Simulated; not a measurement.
# The cost of calculations on C3H8O2Si2

C3H8O2Si2 (SMILES CC#C[SiH](O)O[SiH3]) has 15 atoms, and is taken here as neutral and with spin multiplicity 1. A run at the CCSD(T)/def2-SVP level (146 basis functions) needed 15 s, on 4 threads of an AMD EPYC 9R14 (Zen 4).

Neighbour distances include: Si–O 1.65 to 1.66 Å, Si–C 1.83 Å, C–C 1.22 to 1.46 Å, Si–H 1.47 to 1.49 Å. Single points, computed with an electronic-structure code. Each run used 4 threads of an AMD EPYC 9R14 (Zen 4).
- MP2 (def2-TZVPP, 351 functions; 15 frozen orbitals): 5.7 s; energy −847.29396 hartree, correlation energy −1.18703 hartree
- CCSD(T) (def2-SVP, 146 functions; 15 frozen orbitals): 15 s; energy −846.60379 hartree, correlation energy −1.03871 hartree

No ratio is drawn from the two times, since the runs differ in settings.

Another geometry was used too. Neighbour distances include: Si–O 1.61 to 1.63 Å, Si–C 1.85 Å, C–C 1.20 to 1.45 Å, Si–H 1.45 to 1.46 Å. Single point, run with an electronic-structure code. Settings: def2-SVP (146 functions); no search from other starts. r²SCAN-D4 took 1.0 s on 4 threads of an AMD EPYC 9R14 (Zen 4). Result: energy −848.05038 hartree.

The CCSD(T)/def2-SVP run was launched with `dft run input.yaml --threads 4 --pin off --max-ram 7830MiB --events-out events.jsonl --progress --plain --runs-dir runs`.

Times are wall-clock times, each measured once on a host shared with other jobs, which makes it rough. The times of the program are those of a development build of December 2026. Unless noted, its times include a search for a lower state from other starts. Results belong to these settings; their convergence is not shown here.
